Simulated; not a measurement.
# C9H14OTi: results and run times by method

C9H14OTi has 25 atoms, and is taken here with a charge of −1 and with spin multiplicity 2. A run at the PBE0-D4/def2-TZVP level (439 basis functions) needed 62 s, on 4 threads of an Intel Xeon Platinum 8259CL (Cascade Lake). Every run below took under five minutes.

Neighbour distances include: Ti–O 1.78 Å, Ti–C 2.06 to 2.07 Å, C–O 1.34 Å, C–C 1.40 Å. Single points, computed with an electronic-structure code. Settings: def2-TZVP (439 functions); unrestricted; no search from other starts. Each run used 4 threads of an Intel Xeon Platinum 8259CL (Cascade Lake).

| Method | Energy (hartree) | Wall time | Notes |
| --- | --- | --- | --- |
| PBE-D4 | −1275.54073 | 22 s | started from an earlier run |
| B97M-V | −1276.06870 | 67 s | started from an earlier run |
| PBE0-D4 | −1275.58908 | 62 s |  |

No ratio to PBE-D4 is drawn for B97M-V or PBE0-D4, because of different settings or a start from an earlier run. The highest filled level lies above zero in at least one run, where the extra charge is then held only by the finite basis.

The PBE0-D4 run was launched with `dft run in.yaml --threads 4 --pin off --events-out ev --progress --plain --max-ram 6963MiB`.

Each time is the wall time of a single run on a shared host, where other jobs can slow it. The times of the program are those of a development build of December 2026. The results hold for the settings shown, and need not be converged.
